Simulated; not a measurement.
# CH6BGeNSi at 4 levels of theory: results, times and hardware

CH6BGeNSi (SMILES [BH2][GeH2][SiH2]C#N) has 11 atoms, and is taken here as neutral and with spin multiplicity 1. A run at the CCSD(T)/def2-SVP level (122 basis functions) took 21 s, on 2 threads of an AMD EPYC 7R43 (Zen 3). Every run below took under a minute.

Neighbour distances include: Ge–Si 2.42 Å, B–Ge 2.06 Å, Si–C 1.86 Å, C–N 1.16 Å. Single points, run with an electronic-structure code. Each run used 2 threads of an AMD EPYC 7R43 (Zen 3).

| Method | Basis | Energy (hartree) | Correlation energy (hartree) | HOMO–LUMO gap (eV) | Dipole (D) | Wall time | Notes |
| --- | --- | --- | --- | --- | --- | --- | --- |
| PBE0 | def2-SVPD (170 functions) | −2486.78875 | – | 5.46 | 4.22 | 8.4 s | also forces |
| MP2 | def2-TZVPP (267 functions) | −2485.63598 | −0.81577 | – | – | 11 s | 17 frozen orbitals |
| CCSD(T) | def2-SVP (122 functions) | −2485.07432 | −0.75998 | – | – | 21 s | 17 frozen orbitals |

No ratio to PBE0/def2-SVPD is drawn for MP2/def2-TZVPP or CCSD(T)/def2-SVP, since the runs differ in settings.

Another geometry was used too. Neighbour distances include: Ge–Si 2.35 Å, B–Ge 2.01 Å, Si–C 1.87 Å, C–N 1.15 Å. Single point, computed with an electronic-structure code. Settings: def2-SVP (122 functions); no search from other starts. r²SCAN-D4 took 2.8 s on 2 threads of an AMD EPYC 7R43 (Zen 3). Result: energy −2487.20341 hartree, HOMO–LUMO gap 4.30 eV.

The CCSD(T)/def2-SVP run was launched with `dft run input.yaml --threads 2 --pin off --max-ram 5220MiB --events-out events.jsonl --progress --plain --runs-dir runs`.

Each time is the wall time of a single run on a host shared with other jobs, which makes it rough. The program was a development build of December 2026, and later builds may differ in speed. Unless noted, its times include a search for a lower state from other starts. The results hold for the settings shown, and need not be converged.
